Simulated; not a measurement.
# CBCl2F3O at 2 levels of theory: results, times and hardware

CBCl2F3O has 8 atoms, and is taken here with a charge of +1 and with spin multiplicity 2. A run at the PBE-QIDH/6-31G* level (120 basis functions) needed 12 s, on 4 threads of an Arm Neoverse V1.

Neighbour distances: B–Cl 1.74 Å, C–F 1.32 Å, C–O 1.36 Å, B–O 1.36 Å. Single point, computed with an electronic-structure code. Settings: def2-SVPD (186 functions); unrestricted. PBE0 took 28 s on 2 threads of an Arm Neoverse V1. Result: energy −1356.50497 hartree.

Another geometry was used too. Neighbour distances: B–Cl 1.74 Å, C–F 1.32 to 1.33 Å, C–O 1.36 Å, B–O 1.36 Å. Single point, run with an electronic-structure code. Settings: 6-31G* (120 functions); unrestricted; scalar-relativistic. PBE-QIDH (16 frozen orbitals) took 12 s on 4 threads of an Arm Neoverse V1. Result: energy −1359.46623 hartree.

The PBE-QIDH/6-31G* run was launched with `dft run in.yaml --threads 4 --pin off --events-out ev --progress --plain --max-ram 11315MiB`.

Times are wall-clock times, each measured once on a host shared with other jobs, which makes it rough. The program was a development build of December 2026, and later builds may differ in speed. Unless noted, its times include a search for a lower state from other starts. The results hold for the settings shown, and need not be converged.
